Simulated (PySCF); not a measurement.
# What B3LYP and PBE0 cost for C6H7NO

C6H7NO (SMILES C=C(C#CC)C(N)=O) has 15 atoms, and is taken here as neutral and with spin multiplicity 1. An NMR calculation at the PBE0/pcSseg-1 level (171 basis functions) finished in 21 s in PySCF, on 1 thread of an Intel Xeon Platinum 8488C (Sapphire Rapids). Every run below took under a minute.

Neighbour distances include: C–O 1.21 Å, C–N 1.35 Å, C–C 1.20 to 1.50 Å, N–H 1.01 Å. NMR calculations, run with PySCF 2.14.0 (with in-house routines). Settings: density fitting. Hardware for each run: 1 thread of an Intel Xeon Platinum 8488C (Sapphire Rapids).

| Method | Basis | Mean C shielding (ppm) | Mean H shielding (ppm) | HOMO–LUMO gap (eV) | Wall time | Notes |
| --- | --- | --- | --- | --- | --- | --- |
| B3LYP | pcseg-1 (147 functions) | 91.4 | 27.58 | 5.28 | 14 s |  |
| PBE0 | pcSseg-1 (171 functions) | 82.6 | 27.27 | 5.70 | 21 s | also field gradients |

No ratio is drawn from the two times, since the runs differ in settings.

Each time is the wall time of a single run on a host shared with other jobs, which makes it rough. Results belong to these settings; their convergence is not shown here.
